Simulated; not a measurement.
# C4H5BS2: results and run times by method

C4H5BS2 (SMILES Bc1ccc(S)s1) has 12 atoms, and is taken here as neutral and with spin multiplicity 1. A run at the CCSD(T)/def2-SVP level (131 basis functions) took 34 s, on 2 threads of an Intel Xeon Platinum 8259CL (Cascade Lake).

Neighbour distances include: C–S 1.73 to 1.76 Å, C–C 1.39 to 1.41 Å, B–C 1.52 Å, S–H 1.35 Å. Single points, run with an electronic-structure code. Each run used 2 threads of an Intel Xeon Platinum 8259CL (Cascade Lake).

| Method | Basis | Energy (hartree) | Correlation energy (hartree) | Wall time | Notes |
| --- | --- | --- | --- | --- | --- |
| MP2 | def2-TZVPP (309 functions) | −975.27072 | −1.08337 | 24 s | 15 frozen orbitals |
| CCSD(T) | def2-SVP (131 functions) | −974.67300 | −0.96185 | 34 s | 15 frozen orbitals |

No ratio is drawn from the two times, since the runs differ in settings.

Another geometry was used too. Neighbour distances include: C–S 1.73 to 1.75 Å, C–C 1.37 to 1.40 Å, B–C 1.52 Å, S–H 1.33 Å. Single point, computed with an electronic-structure code. Settings: def2-SVP (131 functions); no search from other starts. r²SCAN-D4 took 2.8 s on 2 threads of an Intel Xeon Platinum 8259CL (Cascade Lake). Result: energy −976.10424 hartree, HOMO–LUMO gap 3.22 eV.

The CCSD(T)/def2-SVP run was launched with `dft run input.yaml --threads 2 --pin off --max-ram 5220MiB --events-out events.jsonl --progress --plain --runs-dir runs`.

Times are wall-clock times, each measured once on a host shared with other jobs, which makes it rough. The times of the program are those of a development build of December 2026. Unless noted, its times include a search for a lower state from other starts. The results hold for the settings shown, and need not be converged.
